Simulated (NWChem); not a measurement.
# CrF4 at 2 levels of theory: results, times and hardware

CrF4 (SMILES [F][Cr-2]([F])([F])[F]) has 5 atoms, and is taken here with a charge of −2 and with spin multiplicity 5, which need not be its ground state. A run at the B3LYP/6-31G* level (99 basis functions) finished in 1.9 min in NWChem, on 1 thread of an Intel Xeon 6975P-C (Granite Rapids). Every run below took under five minutes.

Neighbour distances: Cr–F 2.00 to 2.01 Å. Single points with forces, computed with NWChem 7.3.0. Settings: unrestricted. Each run used 1 thread of an Intel Xeon 6975P-C (Granite Rapids).

| Method | Basis | Energy (hartree) | Wall time | Notes |
| --- | --- | --- | --- | --- |
| HF | 3-21G (63 functions) | −1433.88331 | 23 s |  |
| B3LYP | 6-31G* (99 functions) | −1443.82248 | 1.9 min | Cartesian functions |

No cost ratio is given, since the runs differ in settings. The highest filled level lies above zero in at least one run, where the extra charge is then held only by the finite basis.

The B3LYP/6-31G* run was launched with `nwchem crf4.nw > crf4.out`.

Times are wall-clock times, each measured once on a host shared with other jobs, which makes it rough. The results hold for the settings shown, and need not be converged.
